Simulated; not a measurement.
# What PBEsol and HSE06 cost for Sn11Ge5C16

The system is a periodic cell of composition Sn11Ge5C16. A run at the HSE06 level (64 atoms, 1×1×1 k mesh) finished in 4.3 min, on 7 threads of an Arm Neoverse V2.

Cell: 64 atoms, space group P1, edges of 9.774 Å, angles of 90°, 14.59 Å³ per atom. Single point with forces, populations and analysis of states, computed with an electronic-structure code. Settings: plane waves to 420 eV with PAW; a 1×1×1 k mesh; no spin polarisation. HSE06 took 4.3 min on 7 threads of an Arm Neoverse V2. Result: largest force 0.175 eV/Å.

At one k point in this cell, the results of HSE06 may be off.

Starting cell: 64 atoms, space group P1, edges of 9.777 Å, angles of 90°, 14.60 Å³ per atom. Relaxation of the atoms and part of the cell, computed with an electronic-structure code. Further output: populations. Settings: plane waves to 420 eV with PAW; a 1×1×1 shifted k mesh; no spin polarisation; symmetry off. PBEsol took 82 s on 7 threads of an Arm Neoverse V2. Result: relaxed volume 14.59 Å³/atom, gap 2.10 eV.

The HSE06 run was launched with `dft run in.yaml --threads 7 --pin off --max-ram 13300MiB --runs-dir r --events-out ev --progress --plain`.

Times are wall-clock times, each measured once on a shared host, where other jobs can slow it. The program was a development build of December 2026, and later builds may differ in speed. Gaps are read on the k mesh, which can miss the band edges. The results hold for the settings shown, and need not be converged.
